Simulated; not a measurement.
# How long does B97M-V take for CH5B2F?

CH5B2F has 9 atoms, and is taken here with a charge of +1 and with spin multiplicity 2. A run at the B97M-V/aug-cc-pVTZ level (299 basis functions) finished in 23 s, on 2 threads of an AMD EPYC 7B13 (Zen 3).

Neighbour distances include: B–F 1.34 Å, B–C 1.57 Å, B–B 1.68 Å, C–H 1.09 to 1.10 Å. Single points with forces, run with an electronic-structure code. Settings: unrestricted. Hardware for each run: 2 threads of an AMD EPYC 7B13 (Zen 3).
- PBE-D3(BJ) (def2-TZVPD, 196 functions): 6.0 s; energy −190.13772 hartree
- B97M-V (aug-cc-pVTZ, 299 functions): 23 s; energy −190.35360 hartree

No cost ratio is given, since the runs differ in settings.

Another geometry was used too. Neighbour distances include: B–F 1.31 Å, B–C 1.74 Å, B–B 1.71 Å, C–H 1.06 to 1.11 Å. The geometry need not be a minimum. Single point with forces, run with an electronic-structure code. Settings: 6-31G (46 functions); unrestricted. B97 took 13 s on 2 threads of an AMD EPYC 7B13 (Zen 3). Result: energy −190.16133 hartree.

The B97M-V/aug-cc-pVTZ run was launched with `dft run in.yaml --threads 2 --pin off --events-out ev --progress --plain --max-ram 4352MiB`.

Each time is the wall time of a single run on a host shared with other jobs, which makes it rough. The program was a development build of December 2026, and later builds may differ in speed. Unless noted, its times include a search for a lower state from other starts. The results hold for the settings shown, and need not be converged.
